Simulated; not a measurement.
# How long does CCSD(T) take for C4H4FNO?

C4H4FNO (SMILES N#CC1OCC1F) has 11 atoms, and is taken here as neutral and with spin multiplicity 1. A run at the CCSD(T)/def2-SVP level (118 basis functions) finished in 17 s, on 2 threads of an Intel Xeon Platinum 8488C (Sapphire Rapids). Every run below took under a minute.

Neighbour distances include: C–F 1.35 Å, C–O 1.42 to 1.43 Å, C–N 1.16 Å, C–C 1.46 to 1.55 Å. Single points, run with an electronic-structure code. Each one ran with 2 threads of an Intel Xeon Platinum 8488C (Sapphire Rapids).

| Method | Basis | Energy (hartree) | Correlation energy (hartree) | Wall time | Notes |
| --- | --- | --- | --- | --- | --- |
| MP2 | def2-TZVPP (273 functions) | −383.93964 | −1.30014 | 8.4 s | 7 frozen orbitals |
| CCSD(T) | def2-SVP (118 functions) | −383.29630 | −1.11094 | 17 s | 7 frozen orbitals |

No ratio is drawn from the two times, since the runs differ in settings.

Another geometry was used too. Neighbour distances include: C–F 1.36 Å, C–O 1.43 Å, C–N 1.14 Å, C–C 1.45 to 1.55 Å. Single point, run with an electronic-structure code. Settings: def2-SVP (118 functions); no search from other starts. r²SCAN-D4 took 1.4 s on 2 threads of an Intel Xeon Platinum 8488C (Sapphire Rapids). Result: energy −384.07946 hartree, HOMO–LUMO gap 6.00 eV.

The CCSD(T)/def2-SVP run was launched with `dft run input.yaml --threads 2 --pin off --max-ram 5220MiB --events-out events.jsonl --progress --plain --runs-dir runs`.

Each time is the wall time of a single run on a host shared with other jobs, which makes it rough. The times of the program are those of a development build of December 2026. Unless noted, its times include a search for a lower state from other starts. Results belong to these settings; their convergence is not shown here.
